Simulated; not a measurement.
# How long does CCSD(T) take for GeSiHSF?

GeSiHSF has 5 atoms, and is taken here as neutral and with spin multiplicity 1. A run at the CCSD(T)/def2-TZVP level (159 basis functions) needed 41 s, on 2 threads of an Arm Neoverse V2.

Neighbour distances include: Ge–S 2.17 Å, Ge–Si 2.88 Å, Si–S 2.32 Å, Si–F 1.65 Å. Single points, computed with an electronic-structure code. Each one ran with 2 threads of an Arm Neoverse V2.

| Method | Basis | Energy (hartree) | Correlation energy (hartree) | HOMO–LUMO gap (eV) | Dipole (D) | Wall time | Notes |
| --- | --- | --- | --- | --- | --- | --- | --- |
| PBE0 | def2-TZVPD (192 functions) | −2864.66543 | – | 3.95 | 2.56 | 7.2 s | also forces |
| CCSD(T) | def2-TZVP (159 functions) | −2862.80051 | −0.81768 | – | – | 41 s | 20 frozen orbitals |

No cost ratio is given, since the runs differ in settings.

The CCSD(T)/def2-TZVP run was launched with `dft run input.yaml --threads 2 --pin off --max-ram 4350MiB --events-out events.jsonl --progress --plain --runs-dir runs`.

Times are wall-clock times, each measured once on a shared host, where other jobs can slow it. The times of the program are those of a development build of December 2026. Unless noted, its times include a search for a lower state from other starts. Results belong to these settings; their convergence is not shown here.
